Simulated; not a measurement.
# Ca33O32 at 2 levels of theory: results, times and hardware

The system is a supercell of composition Ca33O32. A run at the HSE06 level (65 atoms, 1×1×1 shifted k mesh) took 24 s, on one NVIDIA GB200 GPU and 8 threads of an Arm Neoverse V2. Every run below took under a minute.

Cell: 65 atoms, edges of 9.535 Å, angles of 90°, 13.34 Å³ per atom. Single point with forces, populations and analysis of states, run with an electronic-structure code. Settings: plane waves to 420 eV with PAW; a 1×1×1 shifted k mesh; spin-polarised; symmetry off. HSE06 took 24 s on one NVIDIA GB200 GPU and 8 threads of an Arm Neoverse V2. Result: gap 0.47 eV, largest force 0.120 eV/Å, net moment 2.00 μB.

At one k point in this cell, the results of HSE06 may be off.

Starting cell: 65 atoms, edges of 9.535 Å, angles of 90°, 13.34 Å³ per atom. Its atoms' positions may differ from those above. Relaxation of the atoms, computed with an electronic-structure code. Further output: populations. Settings: plane waves to 420 eV with PAW; a 1×1×1 shifted k mesh; no spin polarisation; symmetry off. PBEsol took 6.1 s on one NVIDIA GB200 GPU and 8 threads of an Arm Neoverse V2. Result: gap 0.07 eV.

The HSE06 run was launched with `dft run in.yaml --threads 8 --pin off --max-ram 118750MiB --runs-dir r --events-out ev --progress --plain --backend cuda --devices 0, --max-vram 170GiB`.

Each time is the wall time of a single run on a host shared with other jobs, which makes it rough. Other jobs may have used the GPU too. The times of the program are those of a development build of December 2026. With spin, its times can include a search for a lower state. Gaps lie between the cell's highest filled and lowest empty level on the k mesh. Results belong to these settings; their convergence is not shown here.
